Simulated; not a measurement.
# LiBH2SeO2: results and run times by method

LiBH2SeO2 has 7 atoms, and is taken here as neutral and with spin multiplicity 1. A run at the CCSD(T)/def2-SVP level (93 basis functions) took 9.0 s, on 1 thread of an Intel Xeon Platinum 8488C (Sapphire Rapids). Every run below took under ten seconds.

Neighbour distances include: B–Se 1.99 Å, B–O 1.29 to 1.45 Å, Li–O 1.79 to 1.92 Å, Li–B 2.18 Å. Single points, run with an electronic-structure code. Each one ran with 1 thread of an Intel Xeon Platinum 8488C (Sapphire Rapids).

| Method | Basis | Energy (hartree) | Correlation energy (hartree) | HOMO–LUMO gap (eV) | Dipole (D) | Wall time | Notes |
| --- | --- | --- | --- | --- | --- | --- | --- |
| PBE0 | def2-TZVPD (209 functions) | −2585.34248 | – | 5.45 | 6.54 | 9.6 s | also forces |
| MP2 | def2-TZVPP (188 functions) | −2584.02490 | −0.89167 | – | – | 5.4 s | 12 frozen orbitals |
| CCSD(T) | def2-SVP (93 functions) | −2583.35201 | −0.73250 | – | – | 9.0 s | 12 frozen orbitals |

No ratio to PBE0/def2-TZVPD is drawn for MP2/def2-TZVPP or CCSD(T)/def2-SVP, since the runs differ in settings.

Another geometry was used too. Neighbour distances include: B–Se 1.99 Å, B–O 1.28 to 1.42 Å, Li–O 1.68 to 2.03 Å, Li–B 2.15 Å. Single point, computed with an electronic-structure code. Settings: def2-SVP (93 functions); no search from other starts. r²SCAN-D4 took 1.9 s on 1 thread of an Intel Xeon Platinum 8488C (Sapphire Rapids). Result: energy −2585.23142 hartree.

The CCSD(T)/def2-SVP run was launched with `dft run input.yaml --threads 1 --pin off --max-ram 2610MiB --events-out events.jsonl --progress --plain --runs-dir runs`.

Each time is the wall time of a single run on a shared host, where other jobs can slow it. The times of the program are those of a development build of December 2026. Unless noted, its times include a search for a lower state from other starts. Results belong to these settings; their convergence is not shown here.
